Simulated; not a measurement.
What PBE and r²SCAN cost for NaMgLaWO6

The system is a crystal of composition NaMgLaWO6. A run at the r²SCAN level (20 atoms, 4×4×3 k mesh) needed 65 s, on 1 thread of an Arm Neoverse V2.

Cell: 20 atoms, space group P4/nmm, edges of 5.604, 5.604 and 8.020 Å, angles of 90°, 12.59 Å³ per atom. Single points with forces, stress, populations and field gradients, computed with an electronic-structure code. Settings: a 4×4×3 k mesh; no spin polarisation. Hardware for each run: 1 thread of an Arm Neoverse V2.

Method  Basis        Gap (eV)  Pressure (GPa)  Largest force (eV/Å)  Wall time
PBE     PAW, 420 eV  2.66      −3.3            0.868                 30 s
PBEsol  PAW, 420 eV  2.60      −8.2            1.136                 32 s
r²SCAN  PAW, 500 eV  3.00      −7.5            1.262                 65 s

No ratio to PBE is drawn for r²SCAN, since the runs differ in settings. The forces show that the atoms are well away from equilibrium.

The r²SCAN run was launched with:
    dft run input.yaml --threads 1 --pin off --max-ram 2560MiB --backend cpu --events-out ev --progress --plain --runs-dir out

Each time is the wall time of a single run on a host shared with other jobs, which makes it rough. The times of the program are those of a development build of December 2026. Gaps are read on the k mesh, which can miss the band edges. The results hold for the settings shown, and need not be converged.
